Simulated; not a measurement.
# What r²SCAN and CCSD(T) cost for C3H4BNO

C3H4BNO (SMILES Bc1ncco1) has 10 atoms, and is taken here as neutral and with spin multiplicity 1. A run at the CCSD(T)/def2-SVP level (104 basis functions) finished in 9.6 s, on 2 threads of an Arm Neoverse V1.

Neighbour distances include: C–O 1.33 to 1.37 Å, C–N 1.31 to 1.36 Å, C–C 1.37 Å, B–C 1.53 Å. Single points, run with an electronic-structure code. Each one ran with 2 threads of an Arm Neoverse V1.

| Method | Basis | Energy (hartree) | Correlation energy (hartree) | Wall time | Notes |
| --- | --- | --- | --- | --- | --- |
| MP2 | def2-TZVPP (242 functions) | −270.98694 | −0.99553 | 5.7 s | 6 frozen orbitals |
| CCSD(T) | def2-SVP (104 functions) | −270.55592 | −0.87472 | 9.6 s | 6 frozen orbitals |

No ratio is drawn from the two times, since the runs differ in settings.

Another geometry was used too. Neighbour distances include: C–O 1.33 to 1.37 Å, C–N 1.31 to 1.35 Å, C–C 1.37 Å, B–C 1.53 Å. Single point, computed with an electronic-structure code. Settings: def2-SVP (104 functions); no search from other starts. r²SCAN-D4 took 1.8 s on 2 threads of an Arm Neoverse V1. Result: energy −271.15486 hartree, HOMO–LUMO gap 3.87 eV.

The CCSD(T)/def2-SVP run was launched with `dft run input.yaml --threads 2 --pin off --max-ram 5220MiB --events-out events.jsonl --progress --plain --runs-dir runs`.

Times are wall-clock times, each measured once on a shared host, where other jobs can slow it. The program was a development build of December 2026, and later builds may differ in speed. Unless noted, its times include a search for a lower state from other starts. The results hold for the settings shown, and need not be converged.
